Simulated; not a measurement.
# C5H10NO at 2 levels of theory: results, times and hardware

C5H10NO (SMILES CC(C=O)=[N+](C)C) has 17 atoms, and is taken here with a charge of +1 and with spin multiplicity 1. A run at the r²SCAN-D4/def2-SVP level (148 basis functions) took 1.7 s, on 4 threads of an Arm Neoverse V1. Every run below took under ten seconds.

Neighbour distances: C–O 1.19 Å, C–N 1.29 to 1.44 Å, C–C 1.47 to 1.51 Å, C–H 1.09 to 1.10 Å. Single points, computed with an electronic-structure code. Each one ran with 4 threads of an Arm Neoverse V1.

| Method | Basis | Energy (hartree) | Wall time | Notes |
| --- | --- | --- | --- | --- |
| r²SCAN-D4 | def2-SVP (148 functions) | −325.81677 | 1.7 s | no search from other starts |
| HF | STO-3G (45 functions) | −320.22737 | 0.20 s |  |

No ratio is drawn from the two times, since the runs differ in settings.

The r²SCAN-D4/def2-SVP run was launched with `dft run input.yaml --threads 4 --pin off --max-ram 7830MiB --events-out events.jsonl --progress --plain --runs-dir runs`.

Times are wall-clock times, each measured once on a host shared with other jobs, which makes it rough. The program was a development build of December 2026, and later builds may differ in speed. Unless noted, its times include a search for a lower state from other starts. Results belong to these settings; their convergence is not shown here.
